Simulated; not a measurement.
# The cost of calculations on CH3FMg

CH3FMg has 6 atoms, and is taken here as neutral and with spin multiplicity 1. A run at the r²SCAN-D4/def2-SVP level (61 basis functions) took 0.81 s, on 2 threads of an Arm Neoverse V2. Every run below took under ten seconds.

Neighbour distances include: Mg–F 1.86 Å, Mg–C 2.23 Å, C–F 1.53 Å, Mg–H 1.54 to 2.12 Å. Single points, run with an electronic-structure code. Each one ran with 2 threads of an Arm Neoverse V2.
- r²SCAN-D4 (def2-SVP, 61 functions; no search from other starts): 0.81 s; energy −339.44857 hartree
- HF (STO-3G, 22 functions): 0.08 s; energy −334.19175 hartree

No ratio is drawn from the two times, since the runs differ in settings.

The r²SCAN-D4/def2-SVP run was launched with `dft run input.yaml --threads 2 --pin off --max-ram 4350MiB --events-out events.jsonl --progress --plain --runs-dir runs`.

Times are wall-clock times, each measured once on a shared host, where other jobs can slow it. The times of the program are those of a development build of December 2026. Unless noted, its times include a search for a lower state from other starts. Results belong to these settings; their convergence is not shown here.
